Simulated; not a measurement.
What SVWN5 and HSE06 cost for CH6GeNO

CH6GeNO has 10 atoms, and is taken here with a charge of +1 and with spin multiplicity 1. A run at the HSE06-D3(BJ)/def2-mTZVPP level (133 basis functions) needed 9.0 s, on 2 threads of an AMD EPYC 7R13 (Zen 3). Every run below took under ten seconds.

Neighbour distances include: Ge–O 1.78 Å, Ge–N 1.84 Å, C–O 1.41 Å, Ge–H 1.57 Å. Single points with forces, run with an electronic-structure code. Hardware for each run: 2 threads of an AMD EPYC 7R13 (Zen 3).

Method        Basis                        Energy (hartree)  Wall time
SVWN5         def2-SVP (104 functions)     −2243.48593       0.85 s
HSE06-D3(BJ)  def2-mTZVPP (133 functions)  −2247.99547       9.0 s

No cost ratio is given, since the runs differ in settings.

The HSE06-D3(BJ)/def2-mTZVPP run was launched with:
    dft run in.yaml --threads 2 --pin off --events-out ev --progress --plain --max-ram 32768MiB --backend cpu

Each time is the wall time of a single run on a host shared with other jobs, which makes it rough. The times of the program are those of a development build of December 2026. Unless noted, its times include a search for a lower state from other starts. Results belong to these settings; their convergence is not shown here.
